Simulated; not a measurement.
# How long does r²SCAN take for C3H5Cl2?

C3H5Cl2 (SMILES ClC[CH]CCl) has 10 atoms, and is taken here as neutral and with spin multiplicity 2. A run at the r²SCAN-D4/def2-SVP level (103 basis functions) finished in 5.4 s, on 2 threads of an Intel Xeon at 2.5 GHz (Skylake/Cascade Lake).

Neighbour distances: C–Cl 1.86 Å, C–C 1.45 Å, C–H 1.08 to 1.09 Å. Single points, run with an electronic-structure code. Settings: unrestricted. Each run used 2 threads of an Intel Xeon at 2.5 GHz (Skylake/Cascade Lake).

| Method | Basis | Energy (hartree) | Wall time | Notes |
| --- | --- | --- | --- | --- |
| r²SCAN-D4 | def2-SVP (103 functions) | −1037.16786 | 5.4 s | no search from other starts |
| HF | STO-3G (38 functions) | −1024.24216 | 0.66 s |  |

No cost ratio is given, since the runs differ in settings.

The r²SCAN-D4/def2-SVP run was launched with `dft run input.yaml --threads 2 --pin off --max-ram 4350MiB --events-out events.jsonl --progress --plain --runs-dir runs`.

Each time is the wall time of a single run on a shared host, where other jobs can slow it. The times of the program are those of a development build of December 2026. Unless noted, its times include a search for a lower state from other starts. Results belong to these settings; their convergence is not shown here.
